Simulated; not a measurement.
# What PBE and PBE0 cost for SnGe7

SnGe7 has 8 atoms, and is taken here as neutral and with spin multiplicity 3, which need not be its ground state. A run at the PBE0-D4/def2-SVP level (250 basis functions) needed 59 s, on 4 threads of an Arm Neoverse V1.

Neighbour distances: Sn–Ge 2.71 to 3.00 Å, Ge–Ge 2.45 to 2.80 Å. Single points, run with an electronic-structure code. Settings: def2-SVP (250 functions); unrestricted; no search from other starts; core potential. Hardware for each run: 4 threads of an Arm Neoverse V1.

| Method | Energy (hartree) | Wall time | Notes |
| --- | --- | --- | --- |
| PBE-D4 | −14749.53635 | 19 s | started from an earlier run |
| r²SCAN-D4 | −14751.72247 | 44 s | started from an earlier run |
| PBE0-D4 | −14749.87315 | 59 s |  |

No ratio to PBE-D4 is drawn for r²SCAN-D4 or PBE0-D4, because of different settings or a start from an earlier run.

The PBE0-D4 run was launched with `dft run in.yaml --threads 4 --pin off --events-out ev --progress --plain --max-ram 6963MiB`.

Each time is the wall time of a single run on a host shared with other jobs, which makes it rough. The times of the program are those of a development build of December 2026. Results belong to these settings; their convergence is not shown here.
